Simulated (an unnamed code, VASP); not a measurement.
# The cost of calculations on Cd2P3Cl

The system is a crystal of composition Cd2P3Cl. A relaxation of cell and atoms at the r²SCAN+rVV10 level (6 atoms, 8×8×2 k mesh) took 11 min in the unnamed code, on 2 threads of an Arm Neoverse V1.

Starting cell: 6 atoms, space group Cm, edges of 3.419, 3.419 and 11.756 Å, angles of 88.9°, 88.9° and 69.8°, 21.49 Å³ per atom. Relaxation of cell and atoms, computed with the unnamed code. Settings: plane waves to 500 eV with PAW; an 8×8×2 k mesh; no spin polarisation. r²SCAN+rVV10 took 11 min on 2 threads of an Arm Neoverse V1. Result: relaxed volume 21.31 Å³/atom, no gap.

The cell is the same as at the start above. Single point with forces and stress, run with VASP 6.6.1. Settings: plane waves to 500 eV with PAW (Cd, Cl, P); a 6×6×2 k mesh; no spin polarisation; PBEsol, with 1 MPI rank on an Intel Xeon (Emerald Rapids). Result: no gap, pressure 0.3 GPa, largest force 0.064 eV/Å.

The r²SCAN+rVV10 run was launched with `dft run input.yaml --threads 2 --pin off --max-ram 2211MiB --backend cpu --events-out ev --progress --plain --runs-dir out`.

Each time is the wall time of a single run on a shared host, where other jobs can slow it. The unnamed code was a development build of December 2026, and later builds may differ in speed. The results hold for the settings shown, and need not be converged.
